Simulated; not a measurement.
# CH4BF3O: results and run times by method

CH4BF3O (SMILES C[OH+][B-](F)(F)F) has 10 atoms, and is taken here as neutral and with spin multiplicity 3, which need not be its ground state. A run at the PBE0/def2-SVPD level (164 basis functions) finished in 13 s, on 2 threads of an Arm Neoverse V2.

Neighbour distances include: C–O 1.43 Å, B–F 1.35 to 1.36 Å, B–O 1.70 Å, O–H 0.97 Å. Single point, computed with an electronic-structure code. Settings: def2-SVPD (164 functions); unrestricted. PBE0 took 13 s on 2 threads of an Arm Neoverse V2. Result: energy −439.24826 hartree.

Another geometry was used too. Neighbour distances include: C–O 1.43 Å, B–F 1.33 to 1.35 Å, B–O 1.75 Å, O–H 0.97 Å. Single point, run with an electronic-structure code. Settings: def2-SVP (104 functions); unrestricted; no search from other starts. r²SCAN-D4 took 4.2 s on 2 threads of an Arm Neoverse V2. Result: energy −439.45571 hartree.

The PBE0/def2-SVPD run was launched with `dft run input.yaml --threads 2 --pin off --max-ram 5220MiB --events-out events.jsonl --progress --plain --runs-dir runs`.

Times are wall-clock times, each measured once on a shared host, where other jobs can slow it. The times of the program are those of a development build of December 2026. Unless noted, its times include a search for a lower state from other starts. Results belong to these settings; their convergence is not shown here.
